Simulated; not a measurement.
# How long does HSE06 take for ZnGa31As32?

The system is a supercell of composition ZnGa31As32 with a charge of −1 per cell. A run at the HSE06 level (64 atoms, 1×1×1 shifted k mesh) took 39 s, on one NVIDIA GB200 GPU and 8 threads of an Arm Neoverse V2. Every run below took under a minute.

Cell: 64 atoms, edges of 11.320 Å, angles of 90°, 22.67 Å³ per atom. Single points with forces, populations and analysis of states, run with an electronic-structure code. Settings: a 1×1×1 shifted k mesh; no spin polarisation; symmetry off. Each run used one NVIDIA GB200 GPU and 8 threads of an Arm Neoverse V2.

| Method | Basis | Gap (eV) | Largest force (eV/Å) | Wall time |
| --- | --- | --- | --- | --- |
| r²SCAN | PAW, 500 eV | 1.70 | 0.100 | 5.7 s |
| HSE06 | PAW, 420 eV | – | 0.171 | 39 s |

No cost ratio is given, since the runs differ in settings. At one k point in this cell, the results of HSE06 may be off.

The HSE06 run was launched with `dft run in.yaml --threads 8 --pin off --max-ram 118750MiB --runs-dir r --events-out ev --progress --plain --backend cuda --devices 0, --max-vram 170GiB`.

Times are wall-clock times, each measured once on a host shared with other jobs, which makes it rough. Other jobs may have used the GPU too. The program was a development build of December 2026, and later builds may differ in speed. Gaps lie between the cell's highest filled and lowest empty level on the k mesh. The results hold for the settings shown, and need not be converged.
